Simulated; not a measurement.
# The cost of calculations on InGe2F

InGe2F has 4 atoms, and is taken here with a charge of +1 and with spin multiplicity 2. A run at the CCSD(T)/def2-SVP level (104 basis functions) needed 76 s, on 2 threads of an Intel Xeon 6975P-C (Granite Rapids). Every run below took under five minutes.

Neighbour distances: Ge–Ge 2.61 Å, In–F 2.36 Å, Ge–F 1.89 Å. Single points, computed with an electronic-structure code. Settings: unrestricted; core potential. Each one ran with 2 threads of an Intel Xeon 6975P-C (Granite Rapids).
- PBE0 (def2-TZVPD, 204 functions; also forces): 71 s; energy −4443.19556 hartree
- MP2 (def2-TZVPP, 177 functions; 23 frozen orbitals): 92 s; energy −4440.16025 hartree, correlation energy −0.90809 hartree
- CCSD(T) (def2-SVP, 104 functions; 23 frozen orbitals): 76 s; energy −4439.24946 hartree, correlation energy −0.65822 hartree

No ratio to PBE0/def2-TZVPD is drawn for MP2/def2-TZVPP or CCSD(T)/def2-SVP, since the runs differ in settings. ⟨S²⟩ of the unrestricted determinant reaches 1.79, against 0.75 for a pure spin state. The T1 diagnostic reaches 0.046, so coupled cluster is less dependable here than usual.

The CCSD(T)/def2-SVP run was launched with `dft run input.yaml --threads 2 --pin off --max-ram 4350MiB --events-out events.jsonl --progress --plain --runs-dir runs`.

Each time is the wall time of a single run on a host shared with other jobs, which makes it rough. The program was a development build of December 2026, and later builds may differ in speed. Unless noted, its times include a search for a lower state from other starts. Results belong to these settings; their convergence is not shown here.
